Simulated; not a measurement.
# C2H6BFOSi at 2 levels of theory: results, times and hardware

C2H6BFOSi has 12 atoms, and is taken here as neutral and with spin multiplicity 3, which need not be its ground state. A run at the r²SCAN0/aug-cc-pVDZ level (196 basis functions) took 20 s, on 4 threads of an Arm Neoverse V1. Every run below took under a minute.

Neighbour distances include: Si–C 1.88 to 1.89 Å, B–Si 2.43 Å, C–F 1.34 Å, C–O 1.50 Å. Single point, computed with an electronic-structure code. Settings: aug-cc-pVDZ (196 functions); unrestricted. r²SCAN0 took 20 s on 4 threads of an Arm Neoverse V1. Result: energy −568.81434 hartree.

Another geometry was used too. Neighbour distances include: Si–C 1.80 to 1.91 Å, B–Si 2.42 Å, C–F 1.38 Å, C–O 1.77 Å. The geometry need not be a minimum. Single point, computed with an electronic-structure code. Settings: 6-31G (70 functions); unrestricted; density fitting. wPBEh took 11 s on 4 threads of an Arm Neoverse V1. Result: energy −568.38981 hartree.

The r²SCAN0/aug-cc-pVDZ run was launched with `dft run in.yaml --threads 4 --pin off --events-out ev --progress --plain --max-ram 10444MiB`.

Times are wall-clock times, each measured once on a host shared with other jobs, which makes it rough. The program was a development build of December 2026, and later builds may differ in speed. Unless noted, its times include a search for a lower state from other starts. Results belong to these settings; their convergence is not shown here.
